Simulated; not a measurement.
What PBE and CCSD(T) cost for C2H5ClO2Si

C2H5ClO2Si (SMILES O[SiH2]C(O)=CCl) has 11 atoms, and is taken here as neutral and with spin multiplicity 1. A run at the CCSD(T)/def2-TZVPP level (278 basis functions) needed 5.6 min, on 4 threads of an Arm Neoverse V1. Every run below took under ten minutes.

Neighbour distances include: C–Cl 1.73 Å, Si–O 1.66 Å, Si–C 1.88 Å, C–O 1.36 Å. Single points, computed with an electronic-structure code. Hardware for each run: 4 threads of an Arm Neoverse V1.

Method     Basis                       Energy (hartree)  Correlation energy (hartree)  HOMO–LUMO gap (eV)  Dipole (D)  Wall time  Notes
PBE-D4     def2-TZVPP (278 functions)  −978.91794        –                             4.23                2.66        3.7 s      also forces
r²SCAN-D4  def2-TZVPP (278 functions)  −979.33277        –                             4.59                2.75        6.5 s      also forces
PBE0-D4    def2-TZVPP (278 functions)  −978.98588        –                             6.33                –           4.1 s
ωB97M-V    def2-TZVPP (278 functions)  −979.38640        –                             10.13               2.79        16 s       also forces
ωB97X-V    def2-TZVPP (278 functions)  −979.31735        –                             10.63               –           11 s
B2PLYP     def2-TZVPP (278 functions)  −979.08948        –                             –                   –           8.0 s      14 frozen orbitals
MP2        def2-QZVPP (518 functions)  −978.17667        −1.19787                      –                   –           42 s       14 frozen orbitals
CCSD(T)    def2-TZVPP (278 functions)  −978.14521        −1.19894                      –                   –           5.6 min    14 frozen orbitals

At the same numerical settings on the same kind of machine, r²SCAN-D4/def2-TZVPP took about 1.8 times as long as PBE-D4/def2-TZVPP, and ωB97M-V/def2-TZVPP about 4.2 times. No ratio to PBE-D4/def2-TZVPP is drawn for the other higher levels, since the runs differ in settings.

The CCSD(T)/def2-TZVPP run was launched with:
    dft run in.yaml --threads 4 --pin off --events-out ev --progress --plain --max-ram 10444MiB

Times are wall-clock times, each measured once on a host shared with other jobs, which makes it rough. The times of the program are those of a development build of December 2026. Unless noted, its times include a search for a lower state from other starts. Results belong to these settings; their convergence is not shown here.
